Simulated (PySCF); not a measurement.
# Timings for CH2Cl6Si2: ωB97X-D and PBE0

CH2Cl6Si2 has 11 atoms, and is taken here as neutral and with spin multiplicity 1. An NMR calculation at the PBE0/pcSseg-1 level (219 basis functions) took 83 s in PySCF, on 1 thread of an Intel Xeon at 2.7 GHz. Every run below took under five minutes.

Neighbour distances: Si–Cl 2.04 to 2.05 Å, Si–C 1.86 Å, C–H 1.10 Å. NMR calculations, computed with PySCF 2.14.0 (with in-house routines). Settings: pcSseg-1 (219 functions); density fitting. Each run used 1 thread of an Intel Xeon at 2.7 GHz.
- PBE0 (also field gradients and fields on a grid): 83 s; mean C shielding 158.8 ppm, mean H shielding 30.07 ppm, HOMO–LUMO gap 9.01 eV
- ωB97X-D: 84 s; mean C shielding 159.9 ppm, mean H shielding 30.28 ppm, HOMO–LUMO gap 12.64 eV

No cost ratio is given, since the runs differ in settings.

Times are wall-clock times, each measured once on a shared host, where other jobs can slow it. Results belong to these settings; their convergence is not shown here.
